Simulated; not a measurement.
# How long does CCSD(T) take for CH4InNS2?

CH4InNS2 has 9 atoms, and is taken here as neutral and with spin multiplicity 1. A run at the CCSD(T)/def2-TZVPP level (252 basis functions) needed 3.3 min, on 4 threads of an Arm Neoverse V2.

Neighbour distances include: In–S 2.42 to 2.97 Å, In–N 2.01 Å, In–C 2.16 Å, S–S 2.11 Å. Single points, computed with an electronic-structure code. Settings: core potential. Each run used 4 threads of an Arm Neoverse V2.

| Method | Basis | Energy (hartree) | Correlation energy (hartree) | HOMO–LUMO gap (eV) | Dipole (D) | Wall time | Notes |
| --- | --- | --- | --- | --- | --- | --- | --- |
| LDA | def2-TZVPP (252 functions) | −1078.00907 | – | 2.11 | – | 1.4 s |  |
| revPBE-D4 | def2-TZVPP (252 functions) | −1081.77620 | – | 2.24 | – | 2.1 s |  |
| B97M-V | def2-TZVPP (252 functions) | −1081.66028 | – | 2.61 | – | 9.5 s |  |
| r²SCAN-D4 | def2-TZVPP (252 functions) | −1081.83839 | – | 2.58 | 4.44 | 5.5 s | also forces |
| HSE06-D4 | def2-TZVPP (252 functions) | −1081.47244 | – | 3.40 | – | 3.8 s |  |
| PBE0-D4 | def2-TZVPP (252 functions) | −1081.49352 | – | 4.16 | – | 3.4 s |  |
| r²SCANh-D4 | def2-TZVPP (252 functions) | −1081.81492 | – | 3.31 | – | 6.0 s |  |
| B2PLYP | def2-TZVPP (252 functions) | −1081.32505 | – | – | – | 6.5 s | 16 frozen orbitals |
| MP2 | def2-QZVPP (456 functions) | −1080.28610 | −1.26640 | – | – | 19 s | 16 frozen orbitals |
| RPA@PBE | def2-TZVPP (252 functions) | −1080.50684 | −1.58811 | – | – | 7.5 s | 16 frozen orbitals |
| CCSD(T) | def2-TZVPP (252 functions) | −1080.08667 | −1.09547 | – | – | 3.3 min | 16 frozen orbitals |

On like hardware and at like settings, B2PLYP/def2-TZVPP took about 4.7 times as long as LDA/def2-TZVPP, RPA@PBE/def2-TZVPP about 5.4 times and CCSD(T)/def2-TZVPP about 140 times. No ratio to LDA/def2-TZVPP is drawn for r²SCAN-D4/def2-TZVPP or MP2/def2-QZVPP, since the runs differ in settings.

The CCSD(T)/def2-TZVPP run was launched with `dft run in.yaml --threads 4 --pin off --events-out ev --progress --plain --max-ram 10444MiB`.

Each time is the wall time of a single run on a host shared with other jobs, which makes it rough. The program was a development build of December 2026, and later builds may differ in speed. Unless noted, its times include a search for a lower state from other starts. The results hold for the settings shown, and need not be converged.
